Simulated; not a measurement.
# C13H17FTi at 11 levels of theory: results, times and hardware

C13H17FTi (SMILES C[C]12[CH]3[CH]4[CH]5[CH]1[Ti]45321678([CH3])([F])[CH]2[CH]1[CH]6[C]7(C)[CH]28) has 32 atoms, and is taken here as neutral and with spin multiplicity 1. A run at the CCSD(T)/def2-TZVPP level (736 basis functions) took 15 min, on one NVIDIA H100 GPU and 11 threads of an AMD EPYC 7R13 (Zen 3).

Neighbour distances: Ti–F 1.82 Å, Ti–C 2.16 to 2.44 Å, C–C 1.40 to 1.49 Å, C–H 1.08 to 1.09 Å. Single points, run with an electronic-structure code. Each run used one NVIDIA H100 GPU and 11 threads of an AMD EPYC 7R13 (Zen 3).

| Method | Basis | Energy (hartree) | Correlation energy (hartree) | HOMO–LUMO gap (eV) | Dipole (D) | Wall time | Notes |
| --- | --- | --- | --- | --- | --- | --- | --- |
| LDA | def2-TZVPP (736 functions) | −1447.94908 | – | 2.89 | – | 4.1 s |  |
| BLYP-D4 | def2-TZVPP (736 functions) | −1455.10985 | – | 2.94 | – | 4.4 s |  |
| B97M-V | def2-TZVPP (736 functions) | −1455.07875 | – | 3.35 | – | 6.5 s |  |
| r²SCAN-D4 | def2-TZVPP (736 functions) | −1454.93505 | – | 3.27 | 1.90 | 6.0 s | also forces |
| HSE06-D4 | def2-TZVPP (736 functions) | −1454.35240 | – | 4.31 | – | 5.5 s |  |
| LC-ωPBE | def2-TZVPP (736 functions) | −1454.68132 | – | 9.76 | – | 5.5 s |  |
| PBE0-D4 | def2-TZVPP (736 functions) | −1454.39726 | – | 5.08 | – | 4.6 s |  |
| PBE-QIDH | def2-TZVPP (736 functions) | −1454.18278 | – | – | – | 9.1 s | 19 frozen orbitals |
| MP2 | def2-QZVPP (1401 functions) | −1453.44921 | −3.10607 | – | – | 31 s | 19 frozen orbitals |
| RPA@PBE | def2-TZVPP (736 functions) | −1454.65906 | −4.54100 | – | – | 12 s | 19 frozen orbitals |
| CCSD(T) | def2-TZVPP (736 functions) | −1453.39731 | −3.09410 | – | – | 15 min | 19 frozen orbitals |

No ratio to LDA/def2-TZVPP is drawn for the higher levels, because of different settings or a GPU on a shared host.

The CCSD(T)/def2-TZVPP run was launched with `dft run in.yaml --threads 11 --pin off --events-out ev --progress --plain --max-ram 110592MiB --backend cuda --devices 0, --max-vram 75GiB`.

Each time is the wall time of a single run on a shared host, where other jobs can slow it. The program was a development build of December 2026, and later builds may differ in speed. Unless noted, its times include a search for a lower state from other starts. The results hold for the settings shown, and need not be converged.
